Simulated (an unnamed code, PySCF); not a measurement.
# The cost of calculations on C3H9FGeSi

C3H9FGeSi (SMILES [F][GeH2][CH]1CC[SiH2]1) has 15 atoms, and is taken here as neutral and with spin multiplicity 1. An NMR calculation at the PBE0/pcSseg-1 level (178 basis functions) finished in PySCF.

Neighbour distances include: Ge–F 1.76 Å, Ge–C 1.97 Å, Si–C 1.91 to 1.92 Å, C–C 1.54 to 1.55 Å. Single points, run with the unnamed code. Each one ran with 4 threads of an Arm Neoverse V1.
- r²SCAN-D4 (def2-SVP, 151 functions; no search from other starts): 2.6 s; energy −2585.41414 hartree
- HF (STO-3G, 56 functions): 0.30 s; energy −2552.87899 hartree

No cost ratio is given, since the runs differ in settings.

Another geometry was used too. Neighbour distances include: Ge–F 1.76 Å, Ge–C 1.97 Å, Si–C 1.91 to 1.92 Å, C–C 1.54 Å. NMR calculation with field gradients, computed with PySCF 2.14.0 (with in-house routines). Settings: pcSseg-1 (178 functions); density fitting; PBE0. Result: mean C shielding 169.3 ppm, mean H shielding 28.19 ppm, HOMO–LUMO gap 7.93 eV.

The r²SCAN-D4/def2-SVP run was launched with `dft run input.yaml --threads 4 --pin off --max-ram 7830MiB --events-out events.jsonl --progress --plain --runs-dir runs`.

Times are wall-clock times, each measured once on a host shared with other jobs, which makes it rough. The unnamed code was a development build of December 2026, and later builds may differ in speed. Unless noted, its times include a search for a lower state from other starts. The results hold for the settings shown, and need not be converged.
